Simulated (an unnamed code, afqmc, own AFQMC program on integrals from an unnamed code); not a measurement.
# Timings for C2H6CuS: PBE, CCSD(T) and more

C2H6CuS has 10 atoms, and is taken here as neutral and with spin multiplicity 4, which need not be its ground state. A run at the CCSD(T)/def2-TZVPP level (252 basis functions) needed 40 s in the unnamed code, on one NVIDIA H100 GPU and 1 thread of an AMD EPYC 7R13 (Zen 3).

Neighbour distances: Cu–S 2.22 Å, C–S 1.81 Å, C–H 1.09 to 1.10 Å. No bond of normal length joins CH3CuS and CH3, which come within 2.59 Å. Single points, computed with the unnamed code. Settings: unrestricted. Each run used one NVIDIA H100 GPU and 1 thread of an AMD EPYC 7R13 (Zen 3).

| Method | Basis | Energy (hartree) | Correlation energy (hartree) | Wall time | Notes |
| --- | --- | --- | --- | --- | --- |
| PBE | def2-TZVP (180 functions) | −2117.92696 | – | 3.9 s |  |
| r²SCAN | def2-TZVP (180 functions) | −2118.36952 | – | 4.7 s |  |
| B3LYP | def2-TZVP (180 functions) | −2118.52833 | – | 3.1 s |  |
| PBE0 | def2-TZVP (180 functions) | −2117.96228 | – | 3.6 s |  |
| ωB97M-V | def2-TZVP (180 functions) | −2118.26619 | – | 8.0 s |  |
| B2PLYP | def2-TZVP (180 functions) | −2117.90007 | – | 13 s | 16 frozen orbitals |
| MP2 | def2-QZVPP (464 functions) | −2116.70258 | −0.96620 | 14 s | 16 frozen orbitals |
| CCSD(T) | def2-TZVPP (252 functions) | −2116.66057 | −1.02823 | 40 s | 16 frozen orbitals |

No ratio to PBE/def2-TZVP is drawn for the higher levels, because of different settings or searches for a lower state.

The geometry is the same as above. Single point, run with afqmc (an in-house AFQMC program). Settings: def2-SVP (107 functions); unrestricted; 31 correlated electrons; integrals made beforehand. AFQMC/CISD (phaseless, with the CISD trial state; statistical error 0.58 millihartree) result: energy −2115.91041 hartree.

The CCSD(T)/def2-TZVPP run was launched with `dft run in.yaml --threads 1 --pin off --events-out ev --progress --plain --max-ram 16896MiB --backend cuda --devices 0, --max-vram 18GiB`.

Times are wall-clock times, each measured once on a host shared with other jobs, which makes it rough. Other jobs may have used the GPU too. The unnamed code was a development build of December 2026, and later builds may differ in speed. Unless noted, its times include a search for a lower state from other starts. The results hold for the settings shown, and need not be converged.
